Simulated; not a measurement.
# SnSiH2 at 3 levels of theory: results, times and hardware

SnSiH2 (SMILES [SiH2]=[Sn]) has 4 atoms, and is taken here as neutral and with spin multiplicity 1. A run at the CCSD(T)/def2-TZVPP level (120 basis functions) needed 8.7 s, on 1 thread of an Intel Xeon 6975P-C (Granite Rapids). Every run below took under ten seconds.

Neighbour distances: Sn–Si 2.44 Å, Si–H 1.49 Å. Single points, run with an electronic-structure code. Settings: core potential. Each run used 1 thread of an Intel Xeon 6975P-C (Granite Rapids).

| Method | Basis | Energy (hartree) | Correlation energy (hartree) | HOMO–LUMO gap (eV) | Dipole (D) | Wall time | Notes |
| --- | --- | --- | --- | --- | --- | --- | --- |
| PBE0 | def2-TZVPD (117 functions) | −504.83319 | – | 2.08 | 1.05 | 2.8 s | also forces |
| CCSD(T) | def2-TZVPP (120 functions) | −503.85777 | −0.45392 | – | – | 8.7 s | 9 frozen orbitals |

No cost ratio is given, since the runs differ in settings.

Another geometry was used too. Neighbour distances: Sn–Si 2.41 Å, Si–H 1.47 Å. Single point, computed with an electronic-structure code. Settings: def2-SVP (54 functions); no search from other starts; core potential. r²SCAN-D4 took 0.74 s on 1 thread of an Intel Xeon 6975P-C (Granite Rapids). Result: energy −504.89352 hartree, HOMO–LUMO gap 0.84 eV.

The CCSD(T)/def2-TZVPP run was launched with `dft run input.yaml --threads 1 --pin off --max-ram 2610MiB --events-out events.jsonl --progress --plain --runs-dir runs`.

Times are wall-clock times, each measured once on a shared host, where other jobs can slow it. The times of the program are those of a development build of December 2026. Unless noted, its times include a search for a lower state from other starts. The results hold for the settings shown, and need not be converged.
